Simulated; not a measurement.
# What HF and r²SCAN cost for B2H2S2F4

B2H2S2F4 (SMILES FB(F)F.FB(S)S) has 10 atoms, and is taken here as neutral and with spin multiplicity 1. A run at the r²SCAN-D4/def2-SVP level (130 basis functions) needed 2.6 s, on 2 threads of an Arm Neoverse V2. Every run below took under ten seconds.

Neighbour distances: B–S 1.79 to 1.82 Å, B–F 1.31 to 1.32 Å, S–H 1.33 Å. No bond of normal length joins BH2S2F and BF3, which come within 2.63 Å. Single points, run with an electronic-structure code. Hardware for each run: 2 threads of an Arm Neoverse V2.
- r²SCAN-D4 (def2-SVP, 130 functions; no search from other starts): 2.6 s; energy −1246.11963 hartree, HOMO–LUMO gap 6.05 eV
- HF (STO-3G, 50 functions): 0.24 s; energy −1228.70501 hartree

No cost ratio is given, since the runs differ in settings.

The r²SCAN-D4/def2-SVP run was launched with `dft run input.yaml --threads 2 --pin off --max-ram 6090MiB --events-out events.jsonl --progress --plain --runs-dir runs`.

Each time is the wall time of a single run on a shared host, where other jobs can slow it. The program was a development build of December 2026, and later builds may differ in speed. Unless noted, its times include a search for a lower state from other starts. Results belong to these settings; their convergence is not shown here.
